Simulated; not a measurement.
# NiP2H6 at 11 levels of theory: results, times and hardware

NiP2H6 has 9 atoms, and is taken here as neutral and with spin multiplicity 1. A run at the CCSD(T)/def2-TZVP level (155 basis functions) took 40 s, on 4 threads of an Arm Neoverse V1, building on an earlier run.

Neighbour distances: Ni–P 2.06 Å, P–H 1.43 to 1.44 Å. Single points, computed with an electronic-structure code. Settings: def2-TZVP (155 functions); no search from other starts; started from an earlier run. Hardware for each run: 4 threads of an Arm Neoverse V1.

| Method | Energy (hartree) | Correlation energy (hartree) | HOMO–LUMO gap (eV) | Wall time | Notes |
| --- | --- | --- | --- | --- | --- |
| BLYP-D4 | −2194.78338 | – | 2.18 | 1.8 s |  |
| PBE-D4 | −2194.14123 | – | 2.18 | 1.6 s |  |
| B97M-V | −2194.17287 | – | 2.37 | 8.0 s |  |
| r²SCAN-D4 | −2194.61421 | – | 2.40 | 3.6 s |  |
| HF | −2191.66486 | – | 9.93 | 1.6 s |  |
| BHLYP-D4 | −2194.55786 | – | 6.55 | 2.4 s |  |
| HSE06-D4 | −2194.14319 | – | 3.84 | 2.4 s |  |
| PBE0-D4 | −2194.16283 | – | 4.61 | 2.6 s |  |
| PBE-QIDH | −2193.82563 | – | – | 3.8 s | 15 frozen orbitals |
| RPA@PBE | −2193.15389 | −1.57436 | – | 3.3 s | 15 frozen orbitals |
| CCSD(T) | −2192.78094 | −1.11606 | – | 40 s | 15 frozen orbitals |

No ratio to PBE-D4 is drawn for the higher levels, because of a start from an earlier run.

The CCSD(T) run was launched with `dft run in.yaml --threads 4 --pin off --events-out ev --progress --plain --max-ram 3916MiB`.

Times are wall-clock times, each measured once on a host shared with other jobs, which makes it rough. The program was a development build of December 2026, and later builds may differ in speed. The results hold for the settings shown, and need not be converged.
